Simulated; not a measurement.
# Timings for C3H7ClGeSi: r²SCAN, CCSD(T) and more

C3H7ClGeSi (SMILES [CH3][GeH]([Cl])[C]#C[SiH3]) has 13 atoms, and is taken here as neutral and with spin multiplicity 1. A run at the CCSD(T)/def2-SVP level (145 basis functions) needed 26 s, on 4 threads of an Arm Neoverse V1.

Neighbour distances include: Ge–Cl 2.19 Å, Ge–C 1.91 to 1.95 Å, Si–C 1.84 Å, C–C 1.24 Å. Single points, computed with an electronic-structure code. Each one ran with 4 threads of an Arm Neoverse V1.

| Method | Basis | Energy (hartree) | Correlation energy (hartree) | Wall time | Notes |
| --- | --- | --- | --- | --- | --- |
| MP2 | def2-TZVPP (323 functions) | −2942.60111 | −1.04304 | 12 s | 22 frozen orbitals |
| CCSD(T) | def2-SVP (145 functions) | −2941.83706 | −0.93685 | 26 s | 22 frozen orbitals |

No ratio is drawn from the two times, since the runs differ in settings.

Another geometry was used too. Neighbour distances include: Ge–Cl 2.11 Å, Ge–C 1.91 to 1.98 Å, Si–C 1.85 Å, C–C 1.21 Å. Single point, computed with an electronic-structure code. Settings: def2-SVP (145 functions); no search from other starts. r²SCAN-D4 took 2.1 s on 4 threads of an Arm Neoverse V1. Result: energy −2944.49985 hartree.

The CCSD(T)/def2-SVP run was launched with `dft run input.yaml --threads 4 --pin off --max-ram 7830MiB --events-out events.jsonl --progress --plain --runs-dir runs`.

Times are wall-clock times, each measured once on a host shared with other jobs, which makes it rough. The program was a development build of December 2026, and later builds may differ in speed. Unless noted, its times include a search for a lower state from other starts. The results hold for the settings shown, and need not be converged.
